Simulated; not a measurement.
# How long does PBE0 take for C8H24Al2P2?

C8H24Al2P2 has 36 atoms, and is taken here with a charge of +1 and with spin multiplicity 2. A run at the PBE0-D4/def2-SVP level (304 basis functions) finished in 24 s, on 4 threads of an Intel Xeon 6975P-C (Granite Rapids). Every run below took under a minute.

Neighbour distances include: Al–P 2.47 to 2.48 Å, Al–C 1.99 Å, C–C 1.54 Å, P–H 1.43 Å. Single points, computed with an electronic-structure code. Settings: def2-SVP (304 functions); unrestricted; no search from other starts. Hardware for each run: 4 threads of an Intel Xeon 6975P-C (Granite Rapids).

| Method | Energy (hartree) | Wall time | Notes |
| --- | --- | --- | --- |
| PBE-D4 | −1485.04001 | 9.0 s | started from an earlier run |
| PBE0-D4 | −1485.21002 | 24 s |  |

No cost ratio is given, since the runs differ in settings.

The PBE0-D4 run was launched with `dft run in.yaml --threads 4 --pin off --events-out ev --progress --plain --max-ram 6963MiB`.

Each time is the wall time of a single run on a host shared with other jobs, which makes it rough. The times of the program are those of a development build of December 2026. The results hold for the settings shown, and need not be converged.
